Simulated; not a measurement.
# Be4Te5: results and run times by method

Be4Te5 has 9 atoms, and is taken here as neutral and with spin multiplicity 1. A run at the RPA@PBE/def2-TZVP level (326 basis functions) needed 41 s, on 4 threads of an Arm Neoverse V2, building on an earlier run. Every run below took under a minute.

Neighbour distances: Te–Te 2.76 Å, Be–Te 2.34 to 2.43 Å. Single points, computed with an electronic-structure code. Settings: no search from other starts. Each one ran with 4 threads of an Arm Neoverse V2.

| Method | Basis | Energy (hartree) | Correlation energy (hartree) | HOMO–LUMO gap (eV) | Dipole (D) | Wall time | Notes |
| --- | --- | --- | --- | --- | --- | --- | --- |
| BLYP-D4 | def2-TZVP (326 functions) | −1399.22643 | – | 1.33 | – | 9.5 s | core potential; started from an earlier run |
| PBE-D4 | def2-TZVP (326 functions) | −1399.37634 | – | 1.30 | 1.35 | 11 s | core potential; started from an earlier run; also forces |
| r²SCAN-D4 | def2-TZVP (326 functions) | −1399.99795 | – | 1.64 | – | 20 s | core potential; started from an earlier run |
| HF | STO-3G (155 functions) | −32794.01991 | – | 8.38 | – | 6.5 s |  |
| B3LYP-D4 | def2-TZVP (326 functions) | −1399.97671 | – | 2.59 | – | 20 s | core potential; started from an earlier run |
| PBE0-D4 | def2-TZVP (326 functions) | −1399.49239 | – | 2.87 | – | 20 s | core potential; started from an earlier run |
| r²SCAN0-D4 | def2-TZVP (326 functions) | −1399.86958 | – | 3.08 | – | 29 s | core potential; started from an earlier run |
| MP2 | def2-TZVP (326 functions) | −1396.53486 | −2.62222 | – | – | 28 s | 20 frozen orbitals; core potential; started from an earlier run |
| RPA@PBE | def2-TZVP (326 functions) | −1397.22035 | −3.39417 | – | – | 41 s | 20 frozen orbitals; core potential; started from an earlier run |

No ratio to PBE-D4/def2-TZVP is drawn for the higher levels, since the runs differ in settings.

The RPA@PBE/def2-TZVP run was launched with `dft run in.yaml --threads 4 --pin off --events-out ev --progress --plain --max-ram 4787MiB`.

Times are wall-clock times, each measured once on a host shared with other jobs, which makes it rough. The times of the program are those of a development build of December 2026. Results belong to these settings; their convergence is not shown here.
